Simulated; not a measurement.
# Timings for Fe13Co3: PBE, r²SCAN and more

The system is a crystal of composition Fe13Co3. A relaxation of cell and atoms at the r²SCAN level (16 atoms, 6×6×6 k mesh) took 12 min, on 4 threads of a virtual AMD Turin (Zen 5).

Starting cell: 16 atoms, space group P4/mmm, edges of 5.693, 5.693 and 5.691 Å, angles of 90°, 11.53 Å³ per atom. Relaxations of cell and atoms, computed with an electronic-structure code. Further output: populations. Settings: spin-polarised.

| Method | Basis | k mesh | Relaxed volume (Å³/atom) | Gap (eV) | Net moment (μB) | Wall time | Hardware | Notes |
| --- | --- | --- | --- | --- | --- | --- | --- | --- |
| PBE | PAW, 420 eV | 8×8×8 | 11.53 | none | 37.10 | 8.3 min | 4 threads, Intel Xeon 6975P-C (Granite Rapids) |  |
| PBEsol | PAW, 420 eV | 4×4×4 | 10.97 | none | 35.69 | 1.8 min | 4 threads, Intel Xeon 6975P-C (Granite Rapids) |  |
| r²SCAN | PAW, 500 eV | 6×6×6 | 11.54 | none | 39.96 | 12 min | 4 threads, virtual AMD Turin (Zen 5) | also fields on a grid |

No ratio to PBE is drawn for r²SCAN, since the runs differ in hardware and settings.

The r²SCAN run was launched with `dft run input.yaml --threads 4 --pin off --max-ram 10240MiB --backend cpu --events-out ev --progress --plain --runs-dir out`.

Each time is the wall time of a single run on a host shared with other jobs, which makes it rough. The program was a development build of December 2026, and later builds may differ in speed. With spin, its times can include a search for a lower state. Some runs may not have reached the lowest state. The results hold for the settings shown, and need not be converged.
